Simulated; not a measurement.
# What HF and r²SCAN cost for C3H8BClSi

C3H8BClSi (SMILES BCC=C([SiH3])Cl) has 14 atoms, and is taken here as neutral and with spin multiplicity 1. A run at the r²SCAN-D4/def2-SVP level (132 basis functions) took 2.1 s, on 2 threads of an Intel Xeon at 2.7 GHz. Every run below took under ten seconds.

Neighbour distances include: C–Cl 1.75 Å, Si–C 1.89 Å, C–C 1.33 to 1.49 Å, B–C 1.57 Å. Single points, run with an electronic-structure code. Hardware for each run: 2 threads of an Intel Xeon at 2.7 GHz.

| Method | Basis | Energy (hartree) | Wall time | Notes |
| --- | --- | --- | --- | --- |
| r²SCAN-D4 | def2-SVP (132 functions) | −893.13108 | 2.1 s | no search from other starts |
| HF | STO-3G (46 functions) | −881.39263 | 0.43 s |  |

No ratio is drawn from the two times, since the runs differ in settings.

The r²SCAN-D4/def2-SVP run was launched with `dft run input.yaml --threads 2 --pin off --max-ram 5220MiB --events-out events.jsonl --progress --plain --runs-dir runs`.

Times are wall-clock times, each measured once on a shared host, where other jobs can slow it. The program was a development build of December 2026, and later builds may differ in speed. Unless noted, its times include a search for a lower state from other starts. Results belong to these settings; their convergence is not shown here.
